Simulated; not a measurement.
# How long does B2PLYP take for C22H23F9O4S2?

C22H23F9O4S2 has 60 atoms, and is taken here with a charge of +1 and with spin multiplicity 2. A run at the B2PLYP/def2-SVP level (641 basis functions) needed 15 s, on one NVIDIA H100 GPU and 2 threads of an AMD EPYC 7R13 (Zen 3), building on an earlier run.

Neighbour distances include: S–O 1.46 to 1.50 Å, C–S 1.78 to 1.88 Å, C–F 1.33 to 1.36 Å, C–O 1.34 to 1.43 Å. No bond of normal length joins C18H23OS and C4F9O3S, which come within 2.14 Å. Single points, computed with an electronic-structure code. Settings: def2-SVP (641 functions); unrestricted; no search from other starts; density fitting. Each run used one NVIDIA H100 GPU and 2 threads of an AMD EPYC 7R13 (Zen 3).
- PBE-D4 (started from an earlier run): 9.0 s; energy −2843.45079 hartree
- PBE0-D4: 10 s; energy −2843.55454 hartree
- B2PLYP (45 frozen orbitals; started from an earlier run): 15 s; energy −2843.74106 hartree

No ratio to PBE-D4 is drawn for PBE0-D4 or B2PLYP, because of different settings or a start from an earlier run.

The B2PLYP run was launched with `dft run in.yaml --threads 2 --pin off --events-out ev --progress --plain --max-ram 20480MiB --backend cuda --devices 0, --max-vram 18GiB`.

Each time is the wall time of a single run on a shared host, where other jobs can slow it. Other jobs may have used the GPU too. The times of the program are those of a development build of December 2026. The results hold for the settings shown, and need not be converged.
